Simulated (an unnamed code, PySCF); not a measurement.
C6H9OP at 5 levels of theory: results, times and hardware

C6H9OP (SMILES CP(C)c1ccco1) has 17 atoms, and is taken here as neutral and with spin multiplicity 1. A run at the CCSD(T)/def2-SVP level (161 basis functions) needed 78 s in the unnamed code, on 2 threads of an Intel Xeon at 2.7 GHz.

Neighbour distances: C–P 1.81 to 1.85 Å, C–O 1.34 to 1.35 Å, C–C 1.36 to 1.41 Å, C–H 1.07 to 1.09 Å. TDDFT calculations with polarisability, run with PySCF 2.14.0 (with in-house routines). Settings: density fitting. Hardware for each run: 1 thread of an Arm Neoverse V1.

Method  Basis                      Lowest singlet excitation (eV)  HOMO–LUMO gap (eV)  Notes
PW91    3-21G (94 functions)       5.17                            4.47                1 singlet
PBE0    def2-SVPD (239 functions)  5.20                            5.96                6 singlets and 2 triplets; also fields on a grid

Another geometry was used too. Neighbour distances: C–P 1.82 to 1.86 Å, C–O 1.35 to 1.37 Å, C–C 1.37 to 1.43 Å, C–H 1.09 to 1.10 Å. Single points, run with the unnamed code. Hardware for each run: 2 threads of an Intel Xeon at 2.7 GHz.

Method   Basis                       Energy (hartree)  Correlation energy (hartree)  Wall time  Notes
MP2      def2-TZVPP (385 functions)  −649.52272        −1.37293                      31 s       12 frozen orbitals
CCSD(T)  def2-SVP (161 functions)    −648.90678        −1.22378                      78 s       12 frozen orbitals

No ratio is drawn from the two times, since the runs differ in settings.

Another geometry was used too. Neighbour distances: C–P 1.82 to 1.86 Å, C–O 1.34 to 1.35 Å, C–C 1.36 to 1.41 Å, C–H 1.07 to 1.09 Å. Single point, run with the unnamed code. Settings: def2-SVP (161 functions); no search from other starts. r²SCAN-D4 took 3.6 s on 2 threads of an Intel Xeon at 2.7 GHz. Result: energy −650.07246 hartree, HOMO–LUMO gap 4.57 eV.

The CCSD(T)/def2-SVP run was launched with:
    dft run input.yaml --threads 2 --pin off --max-ram 5220MiB --events-out events.jsonl --progress --plain --runs-dir runs

Each time is the wall time of a single run on a shared host, where other jobs can slow it. The times of the unnamed code are those of a development build of December 2026. Unless noted, its times include a search for a lower state from other starts. The results hold for the settings shown, and need not be converged.
